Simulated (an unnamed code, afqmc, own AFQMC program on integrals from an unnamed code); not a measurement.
# C2H6ClNTa: results and run times by method

C2H6ClNTa has 11 atoms, and is taken here as neutral and with spin multiplicity 2. A run at the CCSD(T)/def2-TZVPP level (275 basis functions) took 67 s in the unnamed code, on one NVIDIA H100 GPU and 1 thread of an AMD EPYC 7R13 (Zen 3).

Neighbour distances include: Ta–Cl 2.34 Å, Ta–N 1.76 Å, Ta–C 2.15 Å, C–N 1.42 Å. Single points, run with the unnamed code. Settings: unrestricted; core potential. Each run used one NVIDIA H100 GPU and 1 thread of an AMD EPYC 7R13 (Zen 3).

| Method | Basis | Energy (hartree) | Correlation energy (hartree) | Wall time | Notes |
| --- | --- | --- | --- | --- | --- |
| PBE | def2-TZVP (206 functions) | −651.59172 | – | 5.0 s |  |
| r²SCAN | def2-TZVP (206 functions) | −651.84466 | – | 7.5 s |  |
| B3LYP | def2-TZVP (206 functions) | −651.96313 | – | 6.0 s |  |
| PBE0 | def2-TZVP (206 functions) | −651.59415 | – | 9.0 s |  |
| ωB97M-V | def2-TZVP (206 functions) | −651.73473 | – | 18 s |  |
| B2PLYP | def2-TZVP (206 functions) | −651.48357 | – | 8.5 s | 12 frozen orbitals |
| MP2 | def2-QZVPP (502 functions) | −650.69667 | −0.97240 | 13 s | 12 frozen orbitals |
| CCSD(T) | def2-TZVPP (275 functions) | −650.69322 | −0.98925 | 67 s | 12 frozen orbitals |

No ratio to PBE/def2-TZVP is drawn for the higher levels, because of different settings or searches for a lower state.

The geometry is the same as above. Single point, computed with afqmc (an in-house AFQMC program). Settings: def2-SVP (122 functions); unrestricted; 31 correlated electrons; integrals made beforehand. AFQMC/CISD (phaseless, with the CISD trial state; statistical error 0.88 millihartree) result: energy −650.17162 hartree.

The CCSD(T)/def2-TZVPP run was launched with `dft run in.yaml --threads 1 --pin off --events-out ev --progress --plain --max-ram 24576MiB --backend cuda --devices 0, --max-vram 18GiB`.

Times are wall-clock times, each measured once on a host shared with other jobs, which makes it rough. Other jobs may have used the GPU too. The times of the unnamed code are those of a development build of December 2026. Unless noted, its times include a search for a lower state from other starts. The results hold for the settings shown, and need not be converged.
